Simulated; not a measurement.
# What PBE and PBE0 cost for CrAl

CrAl has 2 atoms, and is taken here with a charge of +1 and with spin multiplicity 7, which need not be its ground state. A run at the PBE0-D4/def2-SVP level (49 basis functions) finished in 2.3 s, on 2 threads of an Intel Xeon at 2.7 GHz.

Neighbour distances: Cr–Al 2.79 Å. Single points, run with an electronic-structure code. Settings: unrestricted. Each run used 2 threads of an Intel Xeon at 2.7 GHz.

| Method | Basis | Energy (hartree) | Wall time | Notes |
| --- | --- | --- | --- | --- |
| LDA | def2-TZVPP | −1283.30948 | 3.0 s |  |
| PBE-D4 | def2-TZVPP | −1286.25930 | 5.7 s |  |
| r²SCAN-D4 | def2-TZVPP | −1286.57389 | 4.4 s |  |
| B3LYP-D4 | def2-TZVPP | −1286.66760 | 2.4 s |  |
| PBE0-D4 | def2-SVP (49 functions) | −1286.07890 | 2.3 s |  |
| ωB97M-V | def2-TZVPP | −1286.53867 | 6.9 s |  |
| B2PLYP | def2-TZVPP | −1286.33035 | 7.6 s | 10 frozen orbitals |

No ratio to PBE-D4/def2-TZVPP is drawn for the higher levels, because of different settings or searches for a lower state.

The PBE0-D4/def2-SVP run was launched with `dft run input.yaml --threads 2 --pin off --max-ram 5120MiB --backend cpu --events-out ev --progress --plain --runs-dir out`.

Each time is the wall time of a single run on a shared host, where other jobs can slow it. The times of the program are those of a development build of December 2026. Unless noted, its times include a search for a lower state from other starts. Results belong to these settings; their convergence is not shown here.
